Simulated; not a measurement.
# The cost of calculations on Hf31CoHO64

The system is a supercell of composition Hf31CoHO64 with a charge of −1 per cell. A run at the r²SCAN level (97 atoms, 1×1×1 k mesh) finished in 14 s, on one NVIDIA H100 GPU and 4 threads of an AMD EPYC 7R13 (Zen 3). Every run below took under a minute.

Cell: 97 atoms, edges of 10.323, 10.425 and 10.705 Å, angles of 90°, 99.7° and 90°, 11.71 Å³ per atom. Single points with forces, run with an electronic-structure code. Settings: a 1×1×1 k mesh; spin-polarised; total moment held. Hardware for each run: one NVIDIA H100 GPU and 4 threads of an AMD EPYC 7R13 (Zen 3).
- PBE (plane waves to 420 eV with PAW (an earlier set); started from an earlier run): 4.0 s; gap 0.79 eV, largest force 0.019 eV/Å, net moment 1.00 μB
- r²SCAN (plane waves to 500 eV with PAW (an earlier set)): 14 s; gap 1.65 eV, net moment 1.00 μB

No cost ratio is given, since the runs differ in settings.

Each time is the wall time of a single run on a shared host, where other jobs can slow it. Other jobs may have used the GPU too. The times of the program are those of a development build of December 2026. With spin, its times can include a search for a lower state. Gaps lie between the cell's highest filled and lowest empty level on the k mesh. Some runs may not have reached the lowest state. Results belong to these settings; their convergence is not shown here.
